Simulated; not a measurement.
# CdF2: results and run times by method

The system is a periodic cell of composition CdF2. A run at the HSE06 level (96 atoms, 1×1×1 k mesh) took 62 s, on one NVIDIA H100 GPU and 4 threads of an AMD EPYC 7R13 (Zen 3). Every run below took under five minutes.

Cell: 96 atoms, space group Fm-3m, edges of 10.767 Å, angles of 90°, 13.00 Å³ per atom. Single points with forces, populations and analysis of states, computed with an electronic-structure code. Settings: a 1×1×1 k mesh; no spin polarisation. Each run used one NVIDIA H100 GPU and 4 threads of an AMD EPYC 7R13 (Zen 3).

| Method | Basis | Gap (eV) | Wall time |
| --- | --- | --- | --- |
| r²SCAN | PAW, 500 eV | 3.80 | 6.7 s |
| HSE06 | PAW, 420 eV | 5.22 | 62 s |

No cost ratio is given, since the runs differ in settings.

The HSE06 run was launched with `dft run in.yaml --threads 4 --pin off --max-ram 38950MiB --runs-dir r --events-out ev --progress --plain --backend cuda --devices 0, --max-vram 37GiB`.

Each time is the wall time of a single run on a host shared with other jobs, which makes it rough. Other jobs may have used the GPU too. The program was a development build of December 2026, and later builds may differ in speed. Gaps are read on the k mesh, which can miss the band edges. The results hold for the settings shown, and need not be converged.
